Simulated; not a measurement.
# NiB6: results and run times by method

NiB6 has 7 atoms, and is taken here as neutral and with spin multiplicity 1. A run at the CCSD(T)/def2-TZVP level (231 basis functions) took 9.7 min, on 4 threads of an Arm Neoverse N1, building on an earlier run.

Neighbour distances: Ni–B 1.78 to 1.87 Å, B–B 1.55 to 1.88 Å. Single points, computed with an electronic-structure code. Settings: def2-TZVP (231 functions); no search from other starts; started from an earlier run. Each run used 4 threads of an Arm Neoverse N1.

| Method | Energy (hartree) | Correlation energy (hartree) | HOMO–LUMO gap (eV) | Dipole (D) | Wall time | Notes |
| --- | --- | --- | --- | --- | --- | --- |
| PBE-D4 | −1656.81386 | – | 0.54 | 4.85 | 5.5 s | also forces |
| B97M-V | −1657.00923 | – | 0.89 | – | 17 s |  |
| r²SCAN-D4 | −1657.14401 | – | 0.73 | – | 10 s |  |
| BHLYP-D4 | −1657.02433 | – | 3.68 | – | 9.0 s |  |
| PBE0-D4 | −1656.77497 | – | 2.11 | – | 10 s |  |
| CCSD(T) | −1655.88602 | −1.35272 | – | – | 9.7 min | 11 frozen orbitals |

No ratio to PBE-D4 is drawn for the higher levels, since the runs differ in settings. The T1 diagnostic reaches 0.076, so coupled cluster is less dependable here than usual.

The CCSD(T) run was launched with `dft run in.yaml --threads 4 --pin off --events-out ev --progress --plain --max-ram 8704MiB`.

Times are wall-clock times, each measured once on a host shared with other jobs, which makes it rough. The times of the program are those of a development build of December 2026. The results hold for the settings shown, and need not be converged.
